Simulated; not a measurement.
# PdCdF6 at 3 levels of theory: results, times and hardware

The system is a crystal of composition PdCdF6. A run at the r²SCAN level (8 atoms, 6×6×6 k mesh) took 17 s, on 2 threads of an Arm Neoverse V1. Every run below took under a minute.

Cell: 8 atoms, space group R-3, edges of 5.644 Å, angles of 53.5°, 13.49 Å³ per atom. Single points with forces, stress and bands on a path, computed with an electronic-structure code. Settings: a 6×6×6 k mesh; no spin polarisation. Hardware for each run: 2 threads of an Arm Neoverse V1.
- PBE (plane waves to 420 eV with PAW): 7.9 s; gap 1.93 eV, pressure 5.0 GPa, largest force 0.278 eV/Å
- r²SCAN (plane waves to 500 eV with PAW): 17 s; gap 2.37 eV, pressure 0.0 GPa, largest force 0.001 eV/Å

No cost ratio is given, since the runs differ in settings.

Starting cell: 8 atoms, space group R-3, edges of 5.632 Å, angles of 54.3°, 13.68 Å³ per atom. Relaxation of cell and atoms, run with an electronic-structure code. Settings: plane waves to 500 eV with PAW; a 6×6×6 k mesh; no spin polarisation. r²SCAN+rVV10 took 41 s on 4 threads of an Arm Neoverse V2. Result: relaxed volume 13.02 Å³/atom, gap 2.42 eV.

The r²SCAN run was launched with `dft run input.yaml --threads 2 --pin off --max-ram 3686MiB --backend cpu --events-out ev --progress --plain --runs-dir out`.

Times are wall-clock times, each measured once on a shared host, where other jobs can slow it. The program was a development build of December 2026, and later builds may differ in speed. Gaps are read on the k mesh, which can miss the band edges. Results belong to these settings; their convergence is not shown here.
